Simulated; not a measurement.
# How long does r²SCAN take for CH3AlCa?

CH3AlCa (SMILES [CH2]1[Al+][CaH-]1) has 6 atoms, and is taken here as neutral and with spin multiplicity 1. A run at the r²SCAN-D4/def2-SVP level (71 basis functions) finished in 1.2 s, on 2 threads of an Intel Xeon at 2.7 GHz. Every run below took under ten seconds.

Neighbour distances include: Ca–Al 2.94 Å, Ca–C 2.39 Å, Al–C 1.91 Å, Ca–H 1.84 Å. Single points, run with an electronic-structure code. Each one ran with 2 threads of an Intel Xeon at 2.7 GHz.

| Method | Basis | Energy (hartree) | Wall time | Notes |
| --- | --- | --- | --- | --- |
| r²SCAN-D4 | def2-SVP (71 functions) | −959.55683 | 1.2 s | no search from other starts |
| HF | STO-3G (30 functions) | −947.95936 | 0.16 s |  |

No ratio is drawn from the two times, since the runs differ in settings.

The r²SCAN-D4/def2-SVP run was launched with `dft run input.yaml --threads 2 --pin off --max-ram 4350MiB --events-out events.jsonl --progress --plain --runs-dir runs`.

Times are wall-clock times, each measured once on a shared host, where other jobs can slow it. The times of the program are those of a development build of December 2026. Unless noted, its times include a search for a lower state from other starts. Results belong to these settings; their convergence is not shown here.
